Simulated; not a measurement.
# The cost of calculations on C2H7BSi

C2H7BSi (SMILES CC1B[SiH2]1) has 11 atoms, and is taken here as neutral and with spin multiplicity 1. A run at the CCSD(T)/def2-TZVPP level (233 basis functions) finished in 8.8 min, on 2 threads of an Arm Neoverse V1. Every run below took under ten minutes.

Neighbour distances include: Si–C 2.08 Å, B–Si 1.89 Å, C–C 1.51 Å, B–C 1.48 Å. Single points, run with an electronic-structure code. Each one ran with 2 threads of an Arm Neoverse V1.

| Method | Basis | Energy (hartree) | Correlation energy (hartree) | HOMO–LUMO gap (eV) | Dipole (D) | Wall time | Notes |
| --- | --- | --- | --- | --- | --- | --- | --- |
| BLYP-D4 | def2-TZVPP (233 functions) | −394.68659 | – | 3.58 | – | 3.8 s |  |
| revPBE-D4 | def2-TZVPP (233 functions) | −394.67171 | – | 3.60 | – | 3.4 s |  |
| B97M-V | def2-TZVPP (233 functions) | −394.68022 | – | 3.99 | – | 15 s |  |
| r²SCAN-D4 | def2-TZVPP (233 functions) | −394.64243 | – | 3.97 | 1.16 | 8.0 s | also forces |
| HSE06-D4 | def2-TZVPP (233 functions) | −394.46961 | – | 4.67 | – | 4.9 s |  |
| PBE0-D4 | def2-TZVPP (233 functions) | −394.48382 | – | 5.44 | – | 4.5 s |  |
| ωB97X-V | def2-TZVPP (233 functions) | −394.65979 | – | 9.73 | – | 13 s |  |
| B2PLYP | def2-TZVPP (233 functions) | −394.50738 | – | – | – | 9.0 s | 8 frozen orbitals |
| MP2 | def2-QZVPP (451 functions) | −394.01282 | −0.61054 | – | – | 36 s | 8 frozen orbitals |
| RPA@PBE | def2-TZVPP (233 functions) | −394.36245 | −1.01759 | – | – | 8.0 s | 8 frozen orbitals |
| CCSD(T) | def2-TZVPP (233 functions) | −394.03776 | −0.64911 | – | – | 8.8 min | 8 frozen orbitals |

With matching settings and hardware, B2PLYP/def2-TZVPP took about 2.4 times as long as BLYP-D4/def2-TZVPP, RPA@PBE/def2-TZVPP about 2.1 times and CCSD(T)/def2-TZVPP about 140 times. No ratio to BLYP-D4/def2-TZVPP is drawn for r²SCAN-D4/def2-TZVPP or MP2/def2-QZVPP, since the runs differ in settings.

The CCSD(T)/def2-TZVPP run was launched with `dft run in.yaml --threads 2 --pin off --events-out ev --progress --plain --max-ram 4352MiB`.

Times are wall-clock times, each measured once on a shared host, where other jobs can slow it. The times of the program are those of a development build of December 2026. Unless noted, its times include a search for a lower state from other starts. The results hold for the settings shown, and need not be converged.
